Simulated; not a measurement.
Timings for CH5BN2O: PBE0-DH and HSE06

CH5BN2O (SMILES N=C(O)BN) has 10 atoms, and is taken here as neutral and with spin multiplicity 3, which need not be its ground state. A run at the HSE06/ANO-RCC-VTZP level (220 basis functions) needed 2.1 min, on 2 threads of an Arm Neoverse V1.

Neighbour distances include: C–O 1.42 Å, C–N 1.33 Å, B–N 1.45 Å, B–C 1.66 Å. The geometry need not be a minimum. Single point with forces, computed with an electronic-structure code. Settings: ANO-RCC-VTZP (220 functions); restricted open-shell. HSE06 took 2.1 min on 2 threads of an Arm Neoverse V1. Result: energy −250.51779 hartree, dipole 0.55 D.

Another geometry was used too. Neighbour distances include: C–O 1.46 Å, C–N 1.44 Å, B–N 1.28 Å, B–C 1.35 Å. No bond of normal length joins CH3BN2O, H and H, which come within 1.23 Å. The geometry need not be a minimum. Single point with forces, run with an electronic-structure code. Settings: 6-31G (55 functions); unrestricted. PBE0-DH (5 frozen orbitals) took 8.0 s on 2 threads of an Arm Neoverse V1. Result: energy −249.88815 hartree.

The HSE06/ANO-RCC-VTZP run was launched with:
    dft run in.yaml --threads 2 --pin off --events-out ev --progress --plain --max-ram 4352MiB

Each time is the wall time of a single run on a host shared with other jobs, which makes it rough. The program was a development build of December 2026, and later builds may differ in speed. Unless noted, its times include a search for a lower state from other starts. The results hold for the settings shown, and need not be converged.
